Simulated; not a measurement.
Ag2H2S2 at 4 levels of theory: results, times and hardware

Ag2H2S2 has 6 atoms, and is taken here with a charge of +1 and with spin multiplicity 2. A run at the PBE0-D4/def2-TZVP level (166 basis functions) finished in 4.6 s, on 4 threads of an Arm Neoverse V2, building on an earlier run. Every run below took under ten seconds.

Neighbour distances: Ag–Ag 2.75 Å, Ag–S 2.55 Å, S–H 1.36 Å. Single points, run with an electronic-structure code. Settings: no search from other starts; core potential. Each run used 4 threads of an Arm Neoverse V2.

Method     Basis                        Energy (hartree)  Wall time  Notes
PBE-D4     def2-TZVP (166 functions)    −1091.09036       3.0 s      unrestricted; started from an earlier run
r²SCAN-D4  def2-TZVP (166 functions)    −1091.44710       8.0 s      unrestricted; started from an earlier run
B3LYP      def2-mTZVPP (130 functions)  −1091.51759       5.0 s      restricted open-shell; also forces
PBE0-D4    def2-TZVP (166 functions)    −1091.10935       4.6 s      unrestricted; started from an earlier run

No ratio to PBE-D4/def2-TZVP is drawn for r²SCAN-D4/def2-TZVP, B3LYP/def2-mTZVPP or PBE0-D4/def2-TZVP, because of different settings or a start from an earlier run.

The PBE0-D4/def2-TZVP run was launched with:
    dft run in.yaml --threads 4 --pin off --events-out ev --progress --plain --max-ram 3916MiB

Times are wall-clock times, each measured once on a shared host, where other jobs can slow it. The program was a development build of December 2026, and later builds may differ in speed. The results hold for the settings shown, and need not be converged.
